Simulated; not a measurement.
The cost of calculations on RuGe

RuGe has 2 atoms, and is taken here as neutral and with spin multiplicity 7, which need not be its ground state. A run at the RPA@PBE/def2-TZVPP level (104 basis functions) took 6.0 s, on one NVIDIA H100 GPU and 2 threads of an AMD EPYC 7R13 (Zen 3).

Neighbour distances: Ru–Ge 2.27 Å. Single points, run with an electronic-structure code. Settings: def2-TZVPP (104 functions); unrestricted; core potential.

Method   Energy (hartree)  Correlation energy (hartree)  Wall time  Hardware                                            Notes
PBE      −2171.47084       –                             7.5 s      1 × NVIDIA H100 + 2 threads, AMD EPYC 7R13 (Zen 3)
r²SCAN   −2171.79831       –                             8.0 s      1 × NVIDIA H100 + 2 threads, AMD EPYC 7R13 (Zen 3)
HF       −2169.44794       –                             24 s       1 thread, AMD EPYC 7R13 (Zen 3)
B3LYP    −2171.83759       –                             2.1 s      1 × NVIDIA H100 + 2 threads, AMD EPYC 7R13 (Zen 3)
PBE0     −2171.49448       –                             2.2 s      1 × NVIDIA H100 + 2 threads, AMD EPYC 7R13 (Zen 3)
ωB97M-V  −2171.55519       –                             4.1 s      1 × NVIDIA H100 + 2 threads, AMD EPYC 7R13 (Zen 3)
B2PLYP   −2171.16277       –                             9.5 s      1 × NVIDIA H100 + 2 threads, AMD EPYC 7R13 (Zen 3)  18 frozen orbitals
RPA@PBE  −2169.87053       −0.46765                      6.0 s      1 × NVIDIA H100 + 2 threads, AMD EPYC 7R13 (Zen 3)  18 frozen orbitals

No ratio to PBE is drawn for the higher levels, because of searches for a lower state.

The RPA@PBE run was launched with:
    dft run in.yaml --threads 2 --pin off --events-out ev --progress --plain --max-ram 23808MiB --backend cuda --devices 0, --max-vram 18GiB

Times are wall-clock times, each measured once on a shared host, where other jobs can slow it. Other jobs may have used the GPU too. The program was a development build of December 2026, and later builds may differ in speed. Unless noted, its times include a search for a lower state from other starts. The results hold for the settings shown, and need not be converged.
